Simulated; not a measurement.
# The cost of calculations on C5H7ClSi

C5H7ClSi (SMILES [SiH3]C1=CC=C(Cl)C1) has 14 atoms, and is taken here as neutral and with spin multiplicity 1. A run at the CCSD(T)/def2-SVP level (141 basis functions) needed 2.0 min, on 2 threads of an AMD EPYC (Zen 3). Every run below took under five minutes.

Neighbour distances include: C–Cl 1.73 Å, Si–C 1.87 Å, C–C 1.35 to 1.52 Å, Si–H 1.49 to 1.50 Å. Single points, run with an electronic-structure code. Each one ran with 2 threads of an AMD EPYC (Zen 3).

| Method | Basis | Energy (hartree) | Correlation energy (hartree) | Wall time | Notes |
| --- | --- | --- | --- | --- | --- |
| MP2 | def2-TZVPP (337 functions) | −943.01345 | −1.11223 | 70 s | 15 frozen orbitals |
| CCSD(T) | def2-SVP (141 functions) | −942.42549 | −0.99608 | 2.0 min | 15 frozen orbitals |

No ratio is drawn from the two times, since the runs differ in settings.

Another geometry was used too. Neighbour distances include: C–Cl 1.71 Å, Si–C 1.87 Å, C–C 1.34 to 1.50 Å, Si–H 1.46 to 1.47 Å. Single point, computed with an electronic-structure code. Settings: def2-SVP (141 functions); no search from other starts. r²SCAN-D4 took 9.6 s on 2 threads of an AMD EPYC (Zen 3). Result: energy −943.84968 hartree, HOMO–LUMO gap 3.69 eV.

The CCSD(T)/def2-SVP run was launched with `dft run input.yaml --threads 2 --pin off --max-ram 5220MiB --events-out events.jsonl --progress --plain --runs-dir runs`.

Each time is the wall time of a single run on a host shared with other jobs, which makes it rough. The times of the program are those of a development build of December 2026. Unless noted, its times include a search for a lower state from other starts. Results belong to these settings; their convergence is not shown here.
